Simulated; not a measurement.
# How long does CCSD(T) take for CH3FNO?

CH3FNO (SMILES NC([O])F) has 7 atoms, and is taken here as neutral and with spin multiplicity 2. A run at the CCSD(T)/def2-SVP level (71 basis functions) finished in 21 s, on 1 thread of an Arm Neoverse V1.

Neighbour distances include: C–F 1.37 Å, C–O 1.32 Å, C–N 1.45 Å, N–H 1.02 Å. Single points, run with an electronic-structure code. Settings: unrestricted. Hardware for each run: 1 thread of an Arm Neoverse V1.

| Method | Basis | Energy (hartree) | Correlation energy (hartree) | Wall time | Notes |
| --- | --- | --- | --- | --- | --- |
| MP2 | def2-TZVPP (166 functions) | −269.25153 | −0.81665 | 11 s | 4 frozen orbitals |
| CCSD(T) | def2-SVP (71 functions) | −268.78846 | −0.68304 | 21 s | 4 frozen orbitals |

No cost ratio is given, since the runs differ in settings.

Another geometry was used too. Neighbour distances include: C–F 1.38 Å, C–O 1.29 Å, C–N 1.47 Å, N–H 1.01 to 1.02 Å. Single point, run with an electronic-structure code. Settings: def2-SVP (71 functions); unrestricted; no search from other starts. r²SCAN-D4 took 3.9 s on 1 thread of an Arm Neoverse V1. Result: energy −269.32833 hartree.

The CCSD(T)/def2-SVP run was launched with `dft run input.yaml --threads 1 --pin off --max-ram 2610MiB --events-out events.jsonl --progress --plain --runs-dir runs`.

Each time is the wall time of a single run on a host shared with other jobs, which makes it rough. The program was a development build of December 2026, and later builds may differ in speed. Unless noted, its times include a search for a lower state from other starts. Results belong to these settings; their convergence is not shown here.
